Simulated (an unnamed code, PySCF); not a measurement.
# Timings for C5H7OP: r²SCAN and more

C5H7OP (SMILES CPc1ccoc1) has 14 atoms, and is taken here as neutral and with spin multiplicity 1.

Neighbour distances include: C–P 1.81 to 1.86 Å, C–O 1.34 Å, C–C 1.36 to 1.42 Å, P–H 1.40 Å. Single points, computed with the unnamed code. Each one ran with 4 threads of an Arm Neoverse V1.
- r²SCAN-D4 (def2-SVP, 137 functions; no search from other starts): 2.0 s; energy −610.80474 hartree
- HF (STO-3G, 46 functions): 0.18 s; energy −601.84120 hartree

No cost ratio is given, since the runs differ in settings.

Neighbour distances include: C–P 1.81 to 1.86 Å, C–O 1.34 Å, C–C 1.36 to 1.42 Å, P–H 1.40 Å. TDDFT calculation with polarisability, run with PySCF 2.14.0 (with in-house routines). Settings: def2-SVPD (203 functions); density fitting; PBE0 (6 singlets and 2 triplets). Result: lowest singlet excitation 5.64 eV, HOMO–LUMO gap 6.45 eV.

The r²SCAN-D4/def2-SVP run was launched with `dft run input.yaml --threads 4 --pin off --max-ram 7830MiB --events-out events.jsonl --progress --plain --runs-dir runs`.

Each time is the wall time of a single run on a shared host, where other jobs can slow it. The times of the unnamed code are those of a development build of December 2026. Unless noted, its times include a search for a lower state from other starts. Results belong to these settings; their convergence is not shown here.
